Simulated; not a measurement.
The cost of calculations on SnSiNH2F

SnSiNH2F (SMILES F[Si]1=[SnH][NH]1) has 6 atoms, and is taken here as neutral and with spin multiplicity 1. A run at the r²SCAN-D4/def2-SVP level (82 basis functions) finished in 1.3 s, on 2 threads of an AMD EPYC 7R43 (Zen 3). Every run below took under ten seconds.

Neighbour distances include: Sn–Si 2.87 Å, Sn–N 2.11 Å, Si–F 1.64 Å, Si–N 1.70 Å. Single points, computed with an electronic-structure code. Each run used 2 threads of an AMD EPYC 7R43 (Zen 3).

Method     Basis                    Energy (hartree)  HOMO–LUMO gap (eV)  Wall time  Notes
r²SCAN-D4  def2-SVP (82 functions)  −659.38825        2.29                1.3 s      no search from other starts; core potential
HF         STO-3G (48 functions)    −6401.79049       –                   0.44 s

No ratio is drawn from the two times, since the runs differ in settings.

The r²SCAN-D4/def2-SVP run was launched with:
    dft run input.yaml --threads 2 --pin off --max-ram 4350MiB --events-out events.jsonl --progress --plain --runs-dir runs

Each time is the wall time of a single run on a shared host, where other jobs can slow it. The times of the program are those of a development build of December 2026. Unless noted, its times include a search for a lower state from other starts. Results belong to these settings; their convergence is not shown here.
